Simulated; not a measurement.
# What PBE and CCSDT(Q) cost for GeNHO

GeNHO has 4 atoms, and is taken here as neutral and with spin multiplicity 3, which need not be its ground state. A run at the CCSDT(Q)/cc-pVDZ level (60 basis functions) needed 32 s, on one NVIDIA H100 GPU and 2 threads of an AMD EPYC 7R13 (Zen 3). Every run below took under a minute.

Neighbour distances: Ge–N 1.90 Å, N–O 1.26 Å, N–H 1.03 Å. Single points, computed with an electronic-structure code. Settings: cc-pVDZ (60 functions); unrestricted.

| Method | Energy (hartree) | Correlation energy (hartree) | Wall time | Hardware | Notes |
| --- | --- | --- | --- | --- | --- |
| PBE | −2207.00162 | – | 4.0 s | 1 thread, AMD EPYC 7R13 (Zen 3) |  |
| r²SCAN | −2207.36992 | – | 11 s | 1 thread, AMD EPYC 7R13 (Zen 3) |  |
| HF | −2205.14387 | – | 3.6 s | 1 thread, AMD EPYC 7R13 (Zen 3) |  |
| B3LYP | −2207.49134 | – | 2.5 s | 1 thread, AMD EPYC 7R13 (Zen 3) |  |
| PBE0 | −2207.04398 | – | 2.6 s | 1 thread, AMD EPYC 7R13 (Zen 3) |  |
| ωB97M-V | −2207.29256 | – | 10 s | 1 thread, AMD EPYC 7R13 (Zen 3) |  |
| B2PLYP | −2206.91126 | – | 4.0 s | 1 thread, AMD EPYC 7R13 (Zen 3) | 16 frozen orbitals |
| RPA@PBE | −2205.73151 | −0.63953 | 8.5 s | 1 thread, AMD EPYC 7R13 (Zen 3) | 16 frozen orbitals |
| CCSD(T) | −2205.56764 | −0.42377 | 18 s | 1 thread, AMD EPYC 7R13 (Zen 3) | 16 frozen orbitals |
| CCSDT(Q) | −2205.57053 | −0.42665 | 32 s | 1 × NVIDIA H100 + 2 threads, AMD EPYC 7R13 (Zen 3) | 16 frozen orbitals |

No ratio to PBE is drawn for the higher levels, because of different hardware or searches for a lower state. CCSDT(Q) lies 2.89 millihartree below CCSD(T).

The CCSDT(Q) run was launched with `dft run in.yaml --threads 2 --pin off --events-out ev --progress --plain --max-ram 24576MiB --backend cuda --devices 0, --max-vram 18GiB`.

Times are wall-clock times, each measured once on a shared host, where other jobs can slow it. Other jobs may have used the GPU too. The program was a development build of December 2026, and later builds may differ in speed. Unless noted, its times include a search for a lower state from other starts. Results belong to these settings; their convergence is not shown here.
